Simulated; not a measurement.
# Ag2Br: results and run times by method

Ag2Br has 3 atoms, and is taken here as neutral and with spin multiplicity 4, which need not be its ground state. A run at the CCSD(T)/def2-SVP level (94 basis functions) needed 22 s, on 4 threads of an Arm Neoverse V2, building on an earlier run. Every run below took under a minute.

Neighbour distances: Ag–Ag 2.89 Å, Ag–Br 2.59 Å. Single points, computed with an electronic-structure code. Settings: unrestricted. Each one ran with 4 threads of an Arm Neoverse V2.

| Method | Basis | Energy (hartree) | Correlation energy (hartree) | Wall time | Notes |
| --- | --- | --- | --- | --- | --- |
| BLYP-D4 | def2-TZVP (128 functions) | −2868.04381 | – | 23 s | no search from other starts; core potential; started from an earlier run |
| PBE-D4 | def2-TZVP (128 functions) | −2867.71129 | – | 26 s | no search from other starts; core potential; started from an earlier run |
| B97M-V | def2-TZVP (128 functions) | −2867.58247 | – | 32 s | no search from other starts; core potential; started from an earlier run |
| r²SCAN-D4 | def2-TZVP (128 functions) | −2868.14963 | – | 15 s | no search from other starts; core potential; started from an earlier run |
| HF | STO-3G (72 functions) | −12837.89123 | – | 9.5 s | no search from other starts |
| BHLYP-D4 | def2-TZVP (128 functions) | −2867.85959 | – | 9.5 s | no search from other starts; core potential; started from an earlier run |
| PBE0-D4 | def2-TZVP (128 functions) | −2867.75079 | – | 23 s | core potential; started from an earlier run |
| r²SCAN0-D4 | def2-TZVP (128 functions) | −2868.06080 | – | 19 s | no search from other starts; core potential; started from an earlier run |
| MP2 | def2-TZVP (128 functions) | −2865.78721 | −1.18869 | 2.9 s | 9 frozen orbitals; no search from other starts; core potential; started from an earlier run |
| RPA@PBE | def2-TZVP (128 functions) | −2866.16762 | −1.67185 | 34 s | 9 frozen orbitals; no search from other starts; core potential; started from an earlier run |
| CCSD(T) | def2-SVP (94 functions) | −2865.09522 | −0.87869 | 22 s | 9 frozen orbitals; no search from other starts; core potential; started from an earlier run |

No ratio to PBE-D4/def2-TZVP is drawn for the higher levels, because of different settings or a start from an earlier run. ⟨S²⟩ of the unrestricted determinant reaches 3.92, against 3.75 for a pure spin state.

The CCSD(T)/def2-SVP run was launched with `dft run in.yaml --threads 4 --pin off --events-out ev --progress --plain --max-ram 3916MiB`.

Times are wall-clock times, each measured once on a shared host, where other jobs can slow it. The times of the program are those of a development build of December 2026. Unless noted, its times include a search for a lower state from other starts. The results hold for the settings shown, and need not be converged.
